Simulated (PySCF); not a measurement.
# IBr at 6 levels of theory: results, times and hardware

IBr has 2 atoms, and is taken here with a charge of −1 and with spin multiplicity 2. A run at the B3LYP-D3(BJ)/ma-def2-TZVP level (106 basis functions) finished in 3.8 s in PySCF, on 1 thread of an Arm Neoverse N1. Every run below took under a minute.

Neighbour distances: I–Br 3.08 Å. Single points, run with PySCF 2.14.0 (with in-house routines). Settings: ma-def2-TZVP (106 functions); unrestricted; density fitting; core potential. Each run used 1 thread of an Arm Neoverse N1.

| Method | Energy (hartree) | Wall time |
| --- | --- | --- |
| LDA | −2868.01340 | 4.6 s |
| BLYP-D3(BJ) | −2871.94775 | 6.3 s |
| M06-L | −2872.03874 | 10 s |
| B3LYP-D3(BJ) | −2872.10074 | 3.8 s |
| B97-2 | −2872.95034 | 3.7 s |
| PBE0-D3(BJ) | −2871.68366 | 3.8 s |

On like hardware and at like settings, PBE0-D3(BJ) took about 0.60 times as long as BLYP-D3(BJ). A ratio under one can come from fewer iterations or a quieter host. No ratio to BLYP-D3(BJ) is drawn for M06-L, since the runs differ in settings.

Times are wall-clock times, each measured once on a host shared with other jobs, which makes it rough. Results belong to these settings; their convergence is not shown here.
